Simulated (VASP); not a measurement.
# What PBEsol and HSE06 cost for Be16Se9S7

The system is a periodic cell of composition Be16Se9S7. A run at the HSE06 level (64 atoms, 1×1×1 k mesh) took 40 min in VASP, with 1 MPI rank on a virtual AMD Turin.

Cell: 64 atoms, space group P1, edges of 10.003 Å, angles of 90°, 15.64 Å³ per atom. Single points with forces and stress, run with VASP 6.6.1. Settings: plane waves to 520 eV with PAW (Be, S, Se); no spin polarisation.
- PBEsol (1×1×1 shifted mesh; symmetry off): 29 min with 1 MPI rank on an Intel Xeon Platinum 8488C (Sapphire Rapids); gap 3.22 eV, pressure 0.2 GPa, largest force 0.056 eV/Å
- HSE06 (1×1×1 mesh; PRECFOCK = Fast): 40 min with 1 MPI rank on a virtual AMD Turin; gap 3.47 eV, pressure 1.2 GPa, largest force 0.089 eV/Å

No cost ratio is given, since the runs differ in hardware and settings. The time of HSE06 includes a first step with PBE, which took 10 min. A busy host probably lengthened the run of HSE06.

Each step of the HSE06 run was launched with `mpirun -np 1 vasp_gam > vasp.out`.

Each time is the wall time of a single run on a shared host, where other jobs can slow it. Gaps are read on the k mesh, which can miss the band edges. Results belong to these settings; their convergence is not shown here.
